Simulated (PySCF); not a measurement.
The cost of calculations on C5H12Si2

C5H12Si2 (SMILES C=C(C)C([SiH3])=C[SiH3]) has 19 atoms, and is taken here as neutral and with spin multiplicity 1. An NMR calculation at the PBE0/pcSseg-1 level (193 basis functions) needed 31 s in PySCF, on 1 thread of an Arm Neoverse V2. Every run below took under five minutes.

Neighbour distances: Si–C 1.88 to 1.89 Å, C–C 1.33 to 1.50 Å, Si–H 1.46 to 1.47 Å, C–H 1.08 to 1.09 Å. NMR calculations, computed with PySCF 2.14.0 (with in-house routines). Settings: density fitting. Hardware for each run: 1 thread of an Arm Neoverse V2.

Method  Basis                         Mean C shielding (ppm)  Mean H shielding (ppm)  HOMO–LUMO gap (eV)  Wall time  Notes
B97-D   pcSseg-1 (193 functions)      63.1                    27.90                   4.27                51 s       continuum solvent, methanol; also field gradients and a triplet excitation
PW91    ANO-RCC-VDZP (166 functions)  67.3                    27.64                   4.20                1.8 min
PBE0    pcSseg-1 (193 functions)      63.2                    27.73                   6.21                31 s       also field gradients

No ratio to B97-D/pcSseg-1 is drawn for PBE0/pcSseg-1, since the runs differ in settings.

Each time is the wall time of a single run on a host shared with other jobs, which makes it rough. The results hold for the settings shown, and need not be converged.
